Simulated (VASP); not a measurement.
# The cost of calculations on Ta5Si

The system is a crystal of composition Ta5Si. A run at the r²SCAN level (6 atoms, 8×8×8 k mesh) took 11 min in VASP, with 1 MPI rank on an Intel Xeon.

Cell: 6 atoms, space group I422, edges of 5.221 Å, angles of 104.8°, 104.8° and 119.4°, 17.84 Å³ per atom. Single points with forces and stress, computed with VASP 6.6.1. Settings: an 8×8×8 k mesh; no spin polarisation.
- PBE (plane waves to 520 eV with PAW (Si, Ta_pv)): 1.9 min with 1 MPI rank on an Intel Xeon 6975P-C (Granite Rapids); no gap, pressure 0.1 GPa, largest force 0.003 eV/Å
- r²SCAN (plane waves to 550 eV with PAW (Si, Ta_pv)): 11 min with 1 MPI rank on an Intel Xeon; no gap, pressure −2.2 GPa, largest force 0.045 eV/Å

No ratio is drawn from the two times, since the runs differ in hardware and settings. The time of r²SCAN includes a first step with PBE, which took 3.4 min. A busy host probably lengthened the run of PBE.

Each step of the r²SCAN run was launched with `mpirun -np 1 vasp_std > vasp.out`.

Each time is the wall time of a single run on a shared host, where other jobs can slow it. The results hold for the settings shown, and need not be converged.
